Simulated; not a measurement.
AlBH5O2: results and run times by method

AlBH5O2 has 9 atoms, and is taken here with a charge of +1 and with spin multiplicity 1. A run at the CCSD(T)/def2-TZVPP level (205 basis functions) finished in 66 s, on 2 threads of an Arm Neoverse V2.

Neighbour distances include: Al–O 1.62 Å, Al–B 2.16 Å, B–O 1.33 Å, O–H 0.95 to 0.97 Å. No bond of normal length joins AlBH3O2 and H2, which come within 2.17 Å. Single points, run with an electronic-structure code. Settings: def2-TZVPP (205 functions). Each run used 2 threads of an Arm Neoverse V2.

Method     Energy (hartree)  Correlation energy (hartree)  HOMO–LUMO gap (eV)  Wall time  Notes
PBE-D4     −420.26906        –                             –                   2.2 s
r²SCAN-D4  −420.48850        –                             –                   4.2 s
B3LYP-D4   −420.65116        –                             –                   2.7 s
PBE0-D4    −420.29649        –                             6.19                2.7 s
ωB97M-V    −420.52795        –                             –                   9.0 s
CCSD(T)    −419.84786        −0.70834                      –                   66 s       8 frozen orbitals

With matching settings and hardware, r²SCAN-D4 took about 1.9 times as long as PBE-D4, ωB97M-V about 4.2 times and CCSD(T) about 31 times.

The CCSD(T) run was launched with:
    dft run in.yaml --threads 2 --pin off --events-out ev --progress --plain --max-ram 4352MiB

Times are wall-clock times, each measured once on a host shared with other jobs, which makes it rough. The program was a development build of December 2026, and later builds may differ in speed. Unless noted, its times include a search for a lower state from other starts. Results belong to these settings; their convergence is not shown here.
